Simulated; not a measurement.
# What HF and r²SCAN cost for GaSiNHO

GaSiNHO has 5 atoms, and is taken here as neutral and with spin multiplicity 2. A run at the r²SCAN-D4/def2-SVP level (83 basis functions) finished in 2.3 s, on 1 thread of an Intel Xeon 6975P-C (Granite Rapids).

Neighbour distances include: Ga–Si 2.88 Å, Ga–N 1.98 Å, Si–O 1.52 Å, Si–N 1.72 Å. Single points, run with an electronic-structure code. Settings: unrestricted. Each run used 1 thread of an Intel Xeon 6975P-C (Granite Rapids).

| Method | Basis | Energy (hartree) | Wall time | Notes |
| --- | --- | --- | --- | --- |
| r²SCAN-D4 | def2-SVP (83 functions) | −2344.39286 | 2.3 s | no search from other starts |
| HF | STO-3G (38 functions) | −2314.67451 | 6.3 s |  |

No cost ratio is given, since the runs differ in settings. ⟨S²⟩ of the unrestricted determinant reaches 1.76, against 0.75 for a pure spin state.

The r²SCAN-D4/def2-SVP run was launched with `dft run input.yaml --threads 1 --pin off --max-ram 2610MiB --events-out events.jsonl --progress --plain --runs-dir runs`.

Times are wall-clock times, each measured once on a host shared with other jobs, which makes it rough. The program was a development build of December 2026, and later builds may differ in speed. Unless noted, its times include a search for a lower state from other starts. The results hold for the settings shown, and need not be converged.
